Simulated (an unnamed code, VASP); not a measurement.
# Ag2TlN: results and run times by method

The system is a crystal of composition Ag2TlN. A relaxation of cell and atoms at the r²SCAN+rVV10 level (4 atoms, 6×6×4 k mesh) finished in 17 min in VASP, with 1 MPI rank on an Intel Xeon.

Starting cell: 4 atoms, space group P4/mmm, edges of 3.740, 3.740 and 5.290 Å, angles of 90°, 18.50 Å³ per atom. Relaxation of cell and atoms, computed with VASP 6.6.1. Settings: plane waves to 660 eV with PAW (Ag, N, Tl_d); a 6×6×4 k mesh; no spin polarisation. r²SCAN+rVV10 took 17 min with 1 MPI rank on an Intel Xeon. Result: relaxed volume 18.79 Å³/atom, no gap.

The time of r²SCAN+rVV10 includes a first relaxation with PBE, which took 2.9 min.

Starting cell: 4 atoms, space group P4/mmm, edges of 3.789, 3.789 and 5.362 Å, angles of 90°, 19.25 Å³ per atom. Relaxation of cell and atoms, computed with the unnamed code. Settings: plane waves to 420 eV with PAW; a 6×6×4 k mesh; no spin polarisation; PBEsol. Result: relaxed volume 18.50 Å³/atom, no gap.

Each step of the r²SCAN+rVV10 run was launched with `mpirun -np 1 vasp_std > vasp.out`.

Each time is the wall time of a single run on a host shared with other jobs, which makes it rough. The unnamed code was a development build of December 2026. The results hold for the settings shown, and need not be converged.
